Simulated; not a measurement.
C2H6BNSe: results and run times by method

C2H6BNSe (SMILES BCN=C[SeH]) has 11 atoms, and is taken here as neutral and with spin multiplicity 1. A run at the CCSD(T)/def2-TZVPP level (256 basis functions) finished in 4.5 min, on 4 threads of an Arm Neoverse V1. Every run below took under five minutes.

Neighbour distances include: C–Se 1.90 Å, C–N 1.25 to 1.44 Å, B–C 1.55 Å, Se–H 1.47 Å. Single points, run with an electronic-structure code. Hardware for each run: 4 threads of an Arm Neoverse V1.

Method     Basis                       Energy (hartree)  Correlation energy (hartree)  HOMO–LUMO gap (eV)  Dipole (D)  Wall time  Notes
PBE-D4     def2-TZVPP (256 functions)  −2560.41095       –                             3.14                2.11        2.9 s      also forces
r²SCAN-D4  def2-TZVPP (256 functions)  −2560.87215       –                             3.79                2.21        6.0 s      also forces
B3LYP-D4   def2-TZVPP (256 functions)  −2561.04124       –                             4.79                2.18        6.0 s      also forces
PBE0-D4    def2-TZVPP (256 functions)  −2560.50353       –                             5.25                –           3.7 s
ωB97X-V    def2-TZVPP (256 functions)  −2560.71228       –                             9.69                –           9.5 s
B2PLYP     def2-TZVPP (256 functions)  −2560.45836       –                             –                   –           7.0 s      13 frozen orbitals
MP2        def2-QZVPP (497 functions)  −2559.51445       −1.24817                      –                   –           32 s       13 frozen orbitals
CCSD(T)    def2-TZVPP (256 functions)  −2559.19446       −0.98297                      –                   –           4.5 min    13 frozen orbitals

At the same numerical settings on the same kind of machine, r²SCAN-D4/def2-TZVPP took about 2.1 times as long as PBE-D4/def2-TZVPP, and B3LYP-D4/def2-TZVPP about 2.1 times. No ratio to PBE-D4/def2-TZVPP is drawn for the other higher levels, since the runs differ in settings.

The CCSD(T)/def2-TZVPP run was launched with:
    dft run in.yaml --threads 4 --pin off --events-out ev --progress --plain --max-ram 10444MiB

Each time is the wall time of a single run on a shared host, where other jobs can slow it. The times of the program are those of a development build of December 2026. Unless noted, its times include a search for a lower state from other starts. Results belong to these settings; their convergence is not shown here.
